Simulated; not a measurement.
# CrAl47N48 at 2 levels of theory: results, times and hardware

The system is a supercell of composition CrAl47N48 with a charge of +3 per cell. A run at the HSE06 level (96 atoms, 1×1×1 shifted k mesh) finished in 16 s, on one NVIDIA GB200 GPU and 8 threads of an Arm Neoverse V2. Every run below took under a minute.

Cell: 96 atoms, edges of 9.341, 10.787 and 9.967 Å, angles of 90°, 10.46 Å³ per atom. Single point with forces, populations and analysis of states, run with an electronic-structure code. Settings: plane waves to 420 eV with PAW; a 1×1×1 shifted k mesh; no spin polarisation; symmetry off. HSE06 took 16 s on one NVIDIA GB200 GPU and 8 threads of an Arm Neoverse V2. Result: gap 1.88 eV, largest force 0.672 eV/Å.

The forces show that the atoms are well away from equilibrium.

Starting cell: 96 atoms, edges of 9.341, 10.787 and 9.967 Å, angles of 90°, 10.46 Å³ per atom. Its atoms' positions may differ from those above. Relaxation of the atoms, computed with an electronic-structure code. Further output: populations. Settings: plane waves to 420 eV with PAW; a 1×1×1 shifted k mesh; no spin polarisation; symmetry off. PBEsol took 4.7 s on one NVIDIA GB200 GPU and 8 threads of an Arm Neoverse V2. Result: gap 0.95 eV.

The HSE06 run was launched with `dft run in.yaml --threads 8 --pin off --max-ram 118750MiB --runs-dir r --events-out ev --progress --plain --backend cuda --devices 0, --max-vram 170GiB`.

Each time is the wall time of a single run on a shared host, where other jobs can slow it. Other jobs may have used the GPU too. The times of the program are those of a development build of December 2026. Gaps lie between the cell's highest filled and lowest empty level on the k mesh. The results hold for the settings shown, and need not be converged.
